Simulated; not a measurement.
# How long does CCSD(T) take for C4H8N2?

C4H8N2 (SMILES CNCC=C=N) has 14 atoms, and is taken here as neutral and with spin multiplicity 1. A run at the CCSD(T)/def2-TZVPP level (298 basis functions) finished in 18 min, on 4 threads of an Arm Neoverse V1.

Neighbour distances: C–N 1.22 to 1.45 Å, C–C 1.31 to 1.51 Å, N–H 1.01 to 1.02 Å, C–H 1.09 to 1.10 Å. Single points, run with an electronic-structure code. Each one ran with 4 threads of an Arm Neoverse V1.

| Method | Basis | Energy (hartree) | Correlation energy (hartree) | HOMO–LUMO gap (eV) | Dipole (D) | Wall time | Notes |
| --- | --- | --- | --- | --- | --- | --- | --- |
| PBE-D4 | def2-TZVPP (298 functions) | −266.45533 | – | 3.96 | 1.79 | 3.3 s | also forces |
| r²SCAN-D4 | def2-TZVPP (298 functions) | −266.62998 | – | 4.47 | 1.83 | 6.0 s | also forces |
| B3LYP-D4 | def2-TZVPP (298 functions) | −266.80992 | – | 5.88 | 1.83 | 6.5 s | also forces |
| PBE0-D4 | def2-TZVPP (298 functions) | −266.47349 | – | 6.36 | – | 3.8 s |  |
| ωB97X-V | def2-TZVPP (298 functions) | −266.70155 | – | 10.98 | – | 9.5 s |  |
| B2PLYP | def2-TZVPP (298 functions) | −266.55369 | – | – | – | 8.0 s | 6 frozen orbitals |
| MP2 | def2-QZVPP (582 functions) | −266.21572 | −1.13926 | – | – | 40 s | 6 frozen orbitals |
| CCSD(T) | def2-TZVPP (298 functions) | −266.22322 | −1.15893 | – | – | 18 min | 6 frozen orbitals |

On like hardware and at like settings, r²SCAN-D4/def2-TZVPP took about 1.8 times as long as PBE-D4/def2-TZVPP, and B3LYP-D4/def2-TZVPP about 2.0 times. No ratio to PBE-D4/def2-TZVPP is drawn for the other higher levels, since the runs differ in settings.

The CCSD(T)/def2-TZVPP run was launched with `dft run in.yaml --threads 4 --pin off --events-out ev --progress --plain --max-ram 10444MiB`.

Each time is the wall time of a single run on a host shared with other jobs, which makes it rough. The times of the program are those of a development build of December 2026. Unless noted, its times include a search for a lower state from other starts. The results hold for the settings shown, and need not be converged.
